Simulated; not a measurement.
# Timings for AgGa47N48: PBEsol and HSE06

The system is a supercell of composition AgGa47N48 with a charge of −2 per cell. A relaxation of the atoms at the HSE06 level (96 atoms, 1×1×1 shifted k mesh) finished in 48 s, on one NVIDIA GB200 GPU and 8 threads of an Arm Neoverse V2. Every run below took under a minute.

Starting cell: 96 atoms, edges of 9.548, 11.025 and 10.371 Å, angles of 90°, 11.37 Å³ per atom. Relaxation of the atoms, run with an electronic-structure code. Further output: populations and analysis of states. Settings: plane waves to 420 eV with PAW; a 1×1×1 shifted k mesh; no spin polarisation; symmetry off. HSE06 took 48 s on one NVIDIA GB200 GPU and 8 threads of an Arm Neoverse V2. Result: gap 3.12 eV.

Starting cell: 96 atoms, edges of 9.548, 11.025 and 10.371 Å, angles of 90°, 11.37 Å³ per atom. Its atoms' positions may differ from those above. Relaxation of the atoms, run with an electronic-structure code. Further output: populations. Settings: plane waves to 420 eV with PAW; a 1×1×1 shifted k mesh; no spin polarisation; symmetry off. PBEsol took 6.1 s on one NVIDIA GB200 GPU and 8 threads of an Arm Neoverse V2. Result: gap 1.80 eV.

The HSE06 run was launched with `dft run in.yaml --threads 8 --pin off --max-ram 118750MiB --runs-dir r --events-out ev --progress --plain --backend cuda --devices 0, --max-vram 170GiB`.

Each time is the wall time of a single run on a host shared with other jobs, which makes it rough. Other jobs may have used the GPU too. The program was a development build of December 2026, and later builds may differ in speed. Gaps lie between the cell's highest filled and lowest empty level on the k mesh. Some runs may not have reached the lowest state. The results hold for the settings shown, and need not be converged.
